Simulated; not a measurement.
# SrNiF6: results and run times by method

The system is a crystal of composition SrNiF6. A run at the r²SCAN level (8 atoms, 6×6×6 k mesh) took 57 s, on 1 thread of an Intel Xeon at 2.7 GHz. Every run below took under five minutes.

Cell: 8 atoms, space group P-31m, edges of 7.537, 7.537 and 6.172 Å, angles of 90°, 90° and 120°, 37.96 Å³ per atom. Single points with forces and stress, computed with an electronic-structure code. Settings: a 6×6×6 k mesh; no spin polarisation. Hardware for each run: 1 thread of an Intel Xeon at 2.7 GHz.

| Method | Basis | Gap (eV) | Pressure (GPa) | Largest force (eV/Å) | Wall time | Notes |
| --- | --- | --- | --- | --- | --- | --- |
| PBE | PAW, 420 eV | 1.90 | 0.0 | 0.002 | 3.5 min | also bands on a path, DOS, Bader charges, populations and fields on a grid |
| r²SCAN | PAW, 500 eV | 2.54 | −1.2 | 0.600 | 57 s |  |

No ratio is drawn from the two times, since the runs differ in settings.

The r²SCAN run was launched with `dft run input.yaml --threads 1 --pin off --max-ram 2560MiB --backend cpu --events-out ev --progress --plain --runs-dir out`.

Times are wall-clock times, each measured once on a host shared with other jobs, which makes it rough. The program was a development build of December 2026, and later builds may differ in speed. Gaps are read on the k mesh, which can miss the band edges. Results belong to these settings; their convergence is not shown here.
